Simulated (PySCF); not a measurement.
# Timings for C5H6F3NO: OLYP and PBE0

C5H6F3NO (SMILES O=C1NCCC1C(F)(F)F) has 16 atoms, and is taken here as neutral and with spin multiplicity 1. An NMR calculation at the PBE0/pcSseg-1 level (200 basis functions) took 32 s in PySCF, on 1 thread of an Arm Neoverse V1. Every run below took under a minute.

Neighbour distances include: C–F 1.33 to 1.35 Å, C–O 1.20 Å, C–N 1.34 to 1.44 Å, C–C 1.52 to 1.55 Å. NMR calculation, run with PySCF 2.14.0 (with in-house routines). Settings: pcSseg-1 (200 functions); density fitting. PBE0 took 32 s on 1 thread of an Arm Neoverse V1. Result: mean C shielding 102.2 ppm, mean H shielding 28.56 ppm, HOMO–LUMO gap 8.02 eV.

Another geometry was used too. Neighbour distances include: C–F 1.33 to 1.34 Å, C–O 1.20 Å, C–N 1.35 to 1.45 Å, C–C 1.52 to 1.54 Å. NMR calculation, run with PySCF 2.14.0 (with in-house routines). Settings: pcSseg-1 (200 functions); density fitting; continuum solvent, cyclohexane. OLYP took 25 s on 1 thread of an Arm Neoverse V1. Result: mean C shielding 99.3 ppm, mean H shielding 28.42 ppm, HOMO–LUMO gap 5.39 eV.

Each time is the wall time of a single run on a shared host, where other jobs can slow it. Results belong to these settings; their convergence is not shown here.
